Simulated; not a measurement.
# C5H9N at 3 levels of theory: results, times and hardware

C5H9N has 15 atoms, and is taken here with a charge of −1 and with spin multiplicity 2. A run at the CCSD(T)/6-31G* level (108 basis functions) finished in 4.8 min, on 1 thread of an Arm Neoverse V1.

Neighbour distances: C–N 1.15 Å, C–C 1.47 to 1.53 Å, C–H 1.09 Å. Single points, computed with an electronic-structure code. Settings: 6-31G* (108 functions); unrestricted. Each one ran with 1 thread of an Arm Neoverse V1.

| Method | Energy (hartree) | Correlation energy (hartree) | Wall time | Notes |
| --- | --- | --- | --- | --- |
| MP2 | −249.66645 | −0.80700 | 61 s | 6 frozen orbitals |
| CCSD | −249.72380 | −0.86434 | 3.3 min | 6 frozen orbitals |
| CCSD(T) | −249.75394 | −0.89448 | 4.8 min | 6 frozen orbitals |

No ratio to MP2 is drawn for CCSD or CCSD(T), because of searches for a lower state. MP2 gives 90 % of the correlation energy of CCSD(T).

The CCSD(T) run was launched with `dft run in.yaml --threads 1 --pin off --max-ram 3480MiB --events-out events.jsonl --progress --plain --runs-dir runs`.

Each time is the wall time of a single run on a host shared with other jobs, which makes it rough. The times of the program are those of a development build of December 2026. Unless noted, its times include a search for a lower state from other starts. The results hold for the settings shown, and need not be converged.
